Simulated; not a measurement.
# CH4AlClGa: results and run times by method

CH4AlClGa has 8 atoms, and is taken here as neutral and with spin multiplicity 2. A run at the r²SCAN-D4/def2-SVP level (102 basis functions) needed 1.3 s, on 2 threads of an AMD EPYC 9R45 (Zen 5). Every run below took under ten seconds.

Neighbour distances include: Ga–Cl 2.52 Å, Ga–Al 2.65 Å, Al–Cl 2.21 Å, Al–C 2.00 Å. Single points, run with an electronic-structure code. Settings: unrestricted. Hardware for each run: 2 threads of an AMD EPYC 9R45 (Zen 5).

| Method | Basis | Energy (hartree) | Wall time | Notes |
| --- | --- | --- | --- | --- |
| r²SCAN-D4 | def2-SVP (102 functions) | −2667.45507 | 1.3 s | no search from other starts |
| HF | STO-3G (45 functions) | −2634.34348 | 1.5 s |  |

No ratio is drawn from the two times, since the runs differ in settings. ⟨S²⟩ of the unrestricted determinant reaches 1.24, against 0.75 for a pure spin state.

The r²SCAN-D4/def2-SVP run was launched with `dft run input.yaml --threads 2 --pin off --max-ram 4350MiB --events-out events.jsonl --progress --plain --runs-dir runs`.

Times are wall-clock times, each measured once on a shared host, where other jobs can slow it. The program was a development build of December 2026, and later builds may differ in speed. Unless noted, its times include a search for a lower state from other starts. The results hold for the settings shown, and need not be converged.
